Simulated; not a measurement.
# What HF and r²SCAN cost for C6H7PS

C6H7PS (SMILES Cc1ccc(S)cp1) has 15 atoms, and is taken here as neutral and with spin multiplicity 1. A run at the r²SCAN-D4/def2-SVP level (155 basis functions) took 2.0 s, on 2 threads of an Intel Xeon Gold 6455B (Sapphire Rapids). Every run below took under ten seconds.

Neighbour distances include: C–S 1.78 Å, C–P 1.73 to 1.74 Å, C–C 1.38 to 1.50 Å, S–H 1.33 Å. Single points, run with an electronic-structure code. Each run used 2 threads of an Intel Xeon Gold 6455B (Sapphire Rapids).

| Method | Basis | Energy (hartree) | HOMO–LUMO gap (eV) | Wall time | Notes |
| --- | --- | --- | --- | --- | --- |
| r²SCAN-D4 | def2-SVP (155 functions) | −971.79951 | 3.47 | 2.0 s | no search from other starts |
| HF | STO-3G (55 functions) | −958.56877 | – | 0.32 s |  |

No ratio is drawn from the two times, since the runs differ in settings.

The r²SCAN-D4/def2-SVP run was launched with `dft run input.yaml --threads 2 --pin off --max-ram 5220MiB --events-out events.jsonl --progress --plain --runs-dir runs`.

Each time is the wall time of a single run on a host shared with other jobs, which makes it rough. The program was a development build of December 2026, and later builds may differ in speed. Unless noted, its times include a search for a lower state from other starts. The results hold for the settings shown, and need not be converged.
